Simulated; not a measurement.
# The cost of calculations on C4H12BClN2

C4H12BClN2 has 20 atoms, and is taken here as neutral and with spin multiplicity 1. A run at the CCSD(T)/def2-TZVPP level needed 14 s, on one NVIDIA H100 GPU and 4 threads of an AMD EPYC 7R13 (Zen 3). Every run below took under a minute.

Neighbour distances: B–Cl 1.81 Å, C–N 1.44 Å, B–N 1.42 Å, C–H 1.10 to 1.11 Å. Single points, computed with an electronic-structure code. Settings: def2-TZVPP.

| Method | Energy (hartree) | Dipole (D) | Wall time | Hardware | Notes |
| --- | --- | --- | --- | --- | --- |
| LDA | −750.26993 | 2.46 | 1.5 s | 8 threads, AMD EPYC 9R45 (Zen 5) | also forces |
| PBE-D4 | −753.85786 | 2.39 | 1.9 s | 8 threads, AMD EPYC 9R45 (Zen 5) | also forces |
| B97M-V | −754.30839 | 2.30 | 5.8 s | 8 threads, AMD EPYC 9R45 (Zen 5) | also forces |
| r²SCAN-D4 | −754.22548 | 2.45 | 2.9 s | 8 threads, AMD EPYC 9R45 (Zen 5) | also forces |
| B3LYP-D4 | −754.48706 | 2.41 | 3.8 s | 8 threads, AMD EPYC 9R45 (Zen 5) | also forces |
| PBE0-D4 | −753.93539 | 2.44 | 3.7 s | 8 threads, AMD EPYC 9R45 (Zen 5) | also forces |
| ωB97M-V | −754.26310 | 2.39 | 7.2 s | 8 threads, AMD EPYC 9R45 (Zen 5) | also forces |
| PBE-QIDH | −753.79939 | – | 5.0 s | 8 threads, AMD EPYC 9R45 (Zen 5) |  |
| MP2 | −753.17663 | – | 3.9 s | 8 threads, AMD EPYC 9R45 (Zen 5) |  |
| CCSD(T) | −753.31209 | – | 14 s | 1 × NVIDIA H100 + 4 threads, AMD EPYC 7R13 (Zen 3) |  |

With matching settings and hardware, r²SCAN-D4 took about 1.5 times as long as PBE-D4, and ωB97M-V about 3.8 times. No ratio to PBE-D4 is drawn for PBE-QIDH, MP2 or CCSD(T), since the runs differ in hardware or settings.

The MP2 run was launched with `dft run input.yaml --threads 8 --pin off --max-ram 18432MiB --backend cpu --events-out ev --progress --plain --runs-dir out`.

Each time is the wall time of a single run on a shared host, where other jobs can slow it. Other jobs may have used the GPU too. The times of the program are those of a development build of December 2026. Unless noted, its times include a search for a lower state from other starts. Results belong to these settings; their convergence is not shown here.
